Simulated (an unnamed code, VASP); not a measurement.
ZrTl2Sb2: PBEsol and r²SCAN

The system is a crystal of composition ZrTl2Sb2. A relaxation of cell and atoms at the r²SCAN+rVV10 level (10 atoms, 4×4×4 k mesh) needed 3.6 min in the unnamed code, on 4 threads of an Arm Neoverse V1.

Starting cell: 10 atoms, space group C2/m, edges of 6.049, 6.049 and 8.193 Å, angles of 102.2°, 102.2° and 102.9°, 27.48 Å³ per atom. Relaxation of cell and atoms, run with the unnamed code. Further output: fields on a grid. Settings: plane waves to 500 eV with PAW; a 4×4×4 k mesh; no spin polarisation. r²SCAN+rVV10 took 3.6 min on 4 threads of an Arm Neoverse V1. Result: relaxed volume 28.61 Å³/atom, no gap.

The cell is the same as at the start above. Single point with forces and stress, computed with VASP 6.6.1. Settings: plane waves to 500 eV with PAW (Sb, Tl_d, Zr_sv); a 4×4×4 k mesh; no spin polarisation; PBEsol. Result: no gap, pressure 0.0 GPa, largest force 0.022 eV/Å.

The r²SCAN+rVV10 run was launched with:
    dft run input.yaml --threads 4 --pin off --max-ram 4608MiB --backend cpu --events-out ev --progress --plain --runs-dir out

Times are wall-clock times, each measured once on a host shared with other jobs, which makes it rough. The unnamed code was a development build of December 2026, and later builds may differ in speed. The results hold for the settings shown, and need not be converged.
